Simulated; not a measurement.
# How long does PBE0 take for C22H29IO?

C22H29IO (SMILES CCC(CC(C)c1ccc(I)cc1)c1ccc(OC(C)(C)C)cc1) has 53 atoms, and is taken here as neutral and with spin multiplicity 3, which need not be its ground state. A run at the PBE0-D4/def2-SVP level (493 basis functions) needed 2.2 min, on 8 threads of an AMD EPYC. Every run below took under five minutes.

Neighbour distances: C–I 2.12 Å, C–O 1.37 to 1.46 Å, C–C 1.40 to 1.55 Å, C–H 1.10 to 1.11 Å. Single points, run with an electronic-structure code. Settings: def2-SVP (493 functions); unrestricted; no search from other starts; density fitting; core potential. Hardware for each run: 8 threads of an AMD EPYC.

| Method | Energy (hartree) | Wall time | Notes |
| --- | --- | --- | --- |
| PBE-D4 | −1226.75225 | 59 s | started from an earlier run |
| PBE0-D4 | −1226.89044 | 2.2 min |  |

No ratio is drawn from the two times, since the runs differ in settings.

The PBE0-D4 run was launched with `dft run in.yaml --threads 8 --pin off --events-out ev --progress --plain --max-ram 19148MiB`.

Each time is the wall time of a single run on a host shared with other jobs, which makes it rough. The program was a development build of December 2026, and later builds may differ in speed. The results hold for the settings shown, and need not be converged.
